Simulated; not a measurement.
GaSiNH6O2: results and run times by method

GaSiNH6O2 (SMILES [NH2][Ga]([OH])[SiH2]O) has 11 atoms, and is taken here as neutral and with spin multiplicity 1. A run at the CCSD(T)/def2-TZVPP level (267 basis functions) needed 4.4 min, on 4 threads of an Arm Neoverse V2. Every run below took under five minutes.

Neighbour distances include: Ga–Si 2.39 Å, Ga–O 1.80 Å, Ga–N 1.82 Å, Si–O 1.66 Å. Single points, computed with an electronic-structure code. Each run used 4 threads of an Arm Neoverse V2.

Method        Basis                       Energy (hartree)  Correlation energy (hartree)  HOMO–LUMO gap (eV)  Dipole (D)  Wall time  Notes
LDA           def2-TZVPP (267 functions)  −2417.62629       –                             4.52                –           1.2 s
revPBE-D4     def2-TZVPP (267 functions)  −2423.11344       –                             4.58                –           2.0 s
B97M-V        def2-TZVPP (267 functions)  −2422.86144       –                             4.91                –           9.5 s
r²SCAN-D4     def2-TZVPP (267 functions)  −2423.22584       –                             5.01                1.83        5.5 s      also forces
CAM-B3LYP-D4  def2-TZVPP (267 functions)  −2423.42794       –                             9.10                –           4.0 s
HSE06-D4      def2-TZVPP (267 functions)  −2422.75197       –                             5.92                –           3.7 s
PBE0-D4       def2-TZVPP (267 functions)  −2422.76919       –                             6.70                –           3.7 s
PBE-QIDH      def2-TZVPP (267 functions)  −2422.31713       –                             –                   –           6.5 s      17 frozen orbitals
MP2           def2-QZVPP (510 functions)  −2421.48467       −1.36295                      –                   –           25 s       17 frozen orbitals
RPA@PBE       def2-TZVPP (267 functions)  −2421.63196       −1.65267                      –                   –           6.5 s      17 frozen orbitals
CCSD(T)       def2-TZVPP (267 functions)  −2421.17365       −1.11199                      –                   –           4.4 min    17 frozen orbitals

On like hardware and at like settings, PBE-QIDH/def2-TZVPP took about 5.2 times as long as LDA/def2-TZVPP, RPA@PBE/def2-TZVPP about 5.2 times and CCSD(T)/def2-TZVPP about 210 times. No ratio to LDA/def2-TZVPP is drawn for r²SCAN-D4/def2-TZVPP or MP2/def2-QZVPP, since the runs differ in settings.

The CCSD(T)/def2-TZVPP run was launched with:
    dft run in.yaml --threads 4 --pin off --events-out ev --progress --plain --max-ram 10444MiB

Each time is the wall time of a single run on a host shared with other jobs, which makes it rough. The program was a development build of December 2026, and later builds may differ in speed. Unless noted, its times include a search for a lower state from other starts. The results hold for the settings shown, and need not be converged.
